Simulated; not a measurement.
# Timings for C2H6GeO: r²SCAN, CCSD(T) and more

C2H6GeO (SMILES OC=[CH][GeH3]) has 10 atoms, and is taken here as neutral and with spin multiplicity 1. A run at the CCSD(T)/def2-SVP level (104 basis functions) took 5.7 s, on 2 threads of an Intel Xeon 6975P-C (Granite Rapids). Every run below took under ten seconds.

Neighbour distances include: Ge–C 1.95 Å, C–O 1.36 Å, C–C 1.34 Å, Ge–H 1.54 Å. Single points, computed with an electronic-structure code. Hardware for each run: 2 threads of an Intel Xeon 6975P-C (Granite Rapids).

| Method | Basis | Energy (hartree) | Correlation energy (hartree) | Wall time | Notes |
| --- | --- | --- | --- | --- | --- |
| MP2 | def2-TZVPP (225 functions) | −2230.31407 | −0.82814 | 3.6 s | 12 frozen orbitals |
| CCSD(T) | def2-SVP (104 functions) | −2229.78605 | −0.74476 | 5.7 s | 12 frozen orbitals |

No ratio is drawn from the two times, since the runs differ in settings.

Another geometry was used too. Neighbour distances include: Ge–C 1.93 Å, C–O 1.35 Å, C–C 1.33 Å, Ge–H 1.49 Å. Single point, run with an electronic-structure code. Settings: def2-SVP (104 functions); no search from other starts. r²SCAN-D4 took 1.4 s on 2 threads of an Intel Xeon 6975P-C (Granite Rapids). Result: energy −2231.53947 hartree, HOMO–LUMO gap 5.44 eV.

The CCSD(T)/def2-SVP run was launched with `dft run input.yaml --threads 2 --pin off --max-ram 5220MiB --events-out events.jsonl --progress --plain --runs-dir runs`.

Each time is the wall time of a single run on a shared host, where other jobs can slow it. The program was a development build of December 2026, and later builds may differ in speed. Unless noted, its times include a search for a lower state from other starts. Results belong to these settings; their convergence is not shown here.
